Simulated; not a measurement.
# What r²SCAN and PBE0 cost for SnSi2NH6Cl

SnSi2NH6Cl has 11 atoms, and is taken here as neutral and with spin multiplicity 3, which need not be its ground state. A run at the PBE0/def2-SVPD level (175 basis functions) needed 21 s, on 2 threads of a virtual AMD Turin (Zen 5).

Neighbour distances: Sn–Cl 2.41 Å, Sn–N 2.07 Å, Si–N 1.75 to 1.77 Å, Si–H 1.49 to 1.50 Å. Single point, run with an electronic-structure code. Settings: def2-SVPD (175 functions); unrestricted; core potential. PBE0 took 21 s on 2 threads of a virtual AMD Turin (Zen 5). Result: energy −1311.02136 hartree.

Another geometry was used too. Neighbour distances: Sn–Cl 2.41 Å, Sn–N 2.08 Å, Si–N 1.75 to 1.77 Å, Si–H 1.49 to 1.50 Å. Single point, computed with an electronic-structure code. Settings: def2-SVP (124 functions); unrestricted; no search from other starts; core potential. r²SCAN-D4 took 5.7 s on 2 threads of a virtual AMD Turin (Zen 5). Result: energy −1311.43913 hartree.

The PBE0/def2-SVPD run was launched with `dft run input.yaml --threads 2 --pin off --max-ram 5220MiB --events-out events.jsonl --progress --plain --runs-dir runs`.

Times are wall-clock times, each measured once on a shared host, where other jobs can slow it. The times of the program are those of a development build of December 2026. Unless noted, its times include a search for a lower state from other starts. The results hold for the settings shown, and need not be converged.
